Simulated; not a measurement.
# C4H4Cu: results and run times by method

C4H4Cu has 9 atoms, and is taken here as neutral and with spin multiplicity 2. A run at the PBE0-D4/def2-TZVP level (193 basis functions) took 3.4 s, on 4 threads of an Intel Xeon Platinum 8581C (Emerald Rapids), building on an earlier run. Every run below took under ten seconds.

Neighbour distances: Cu–C 2.11 Å, C–C 1.23 Å, C–H 1.08 Å. Single points, run with an electronic-structure code. Settings: def2-TZVP (193 functions); unrestricted; no search from other starts; started from an earlier run. Each run used 4 threads of an Intel Xeon Platinum 8581C (Emerald Rapids).

| Method | Energy (hartree) | Wall time |
| --- | --- | --- |
| PBE-D4 | −1794.77686 | 1.8 s |
| r²SCAN-D4 | −1795.11022 | 3.8 s |
| PBE0-D4 | −1794.76913 | 3.4 s |

No ratio to PBE-D4 is drawn for r²SCAN-D4 or PBE0-D4, because of a start from an earlier run.

The PBE0-D4 run was launched with `dft run in.yaml --threads 4 --pin off --events-out ev --progress --plain --max-ram 3916MiB`.

Times are wall-clock times, each measured once on a host shared with other jobs, which makes it rough. The times of the program are those of a development build of December 2026. The results hold for the settings shown, and need not be converged.
